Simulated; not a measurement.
# GaGeNH5 at 4 levels of theory: results, times and hardware

GaGeNH5 (SMILES [NH2+]1[GaH2-][GeH]1) has 8 atoms, and is taken here as neutral and with spin multiplicity 2. A run at the CCSD(T)/def2-SVP level (103 basis functions) finished in 27 s, on 2 threads of an Intel Xeon Platinum 8488C (Sapphire Rapids). Every run below took under a minute.

Neighbour distances include: Ga–Ge 2.68 Å, Ge–N 2.09 Å, Ga–N 2.01 Å, Ge–H 1.60 Å. Single points, computed with an electronic-structure code. Settings: unrestricted. Hardware for each run: 2 threads of an Intel Xeon Platinum 8488C (Sapphire Rapids).

| Method | Basis | Energy (hartree) | Correlation energy (hartree) | Dipole (D) | Wall time | Notes |
| --- | --- | --- | --- | --- | --- | --- |
| PBE0 | def2-TZVPD (190 functions) | −4059.03832 | – | 2.39 | 10 s | also forces |
| MP2 | def2-TZVPP (197 functions) | −4056.67477 | −0.69015 | – | 6.3 s | 19 frozen orbitals |
| CCSD(T) | def2-SVP (103 functions) | −4056.04982 | −0.64662 | – | 27 s | 19 frozen orbitals |

No ratio to PBE0/def2-TZVPD is drawn for MP2/def2-TZVPP or CCSD(T)/def2-SVP, since the runs differ in settings.

Another geometry was used too. Neighbour distances include: Ga–Ge 2.51 Å, Ge–N 2.10 Å, Ga–N 2.03 Å, Ge–H 1.61 Å. Single point, run with an electronic-structure code. Settings: def2-SVP (103 functions); unrestricted; no search from other starts. r²SCAN-D4 took 3.3 s on 2 threads of an Intel Xeon Platinum 8488C (Sapphire Rapids). Result: energy −4058.99388 hartree.

The CCSD(T)/def2-SVP run was launched with `dft run input.yaml --threads 2 --pin off --max-ram 4350MiB --events-out events.jsonl --progress --plain --runs-dir runs`.

Each time is the wall time of a single run on a host shared with other jobs, which makes it rough. The times of the program are those of a development build of December 2026. Unless noted, its times include a search for a lower state from other starts. Results belong to these settings; their convergence is not shown here.
